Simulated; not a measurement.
# GaAlSiAsH: results and run times by method

GaAlSiAsH (SMILES [As]#[Si-]1[AlH][Ga+]1) has 5 atoms, and is taken here as neutral and with spin multiplicity 1. A run at the r²SCAN-D4/def2-SVP level (105 basis functions) finished in 2.0 s, on 1 thread of an Intel Xeon 6975P-C (Granite Rapids). Every run below took under ten seconds.

Neighbour distances include: Si–As 2.14 Å, Ga–Si 2.67 Å, Ga–Al 2.63 Å, Al–Si 2.59 Å. Single points, computed with an electronic-structure code. Each one ran with 1 thread of an Intel Xeon 6975P-C (Granite Rapids).
- r²SCAN-D4 (def2-SVP, 105 functions; no search from other starts): 2.0 s; energy −4692.45296 hartree, HOMO–LUMO gap 0.77 eV
- HF (STO-3G, 55 functions): 4.5 s; energy −4635.16325 hartree

No cost ratio is given, since the runs differ in settings.

The r²SCAN-D4/def2-SVP run was launched with `dft run input.yaml --threads 1 --pin off --max-ram 2610MiB --events-out events.jsonl --progress --plain --runs-dir runs`.

Each time is the wall time of a single run on a shared host, where other jobs can slow it. The times of the program are those of a development build of December 2026. Unless noted, its times include a search for a lower state from other starts. Results belong to these settings; their convergence is not shown here.
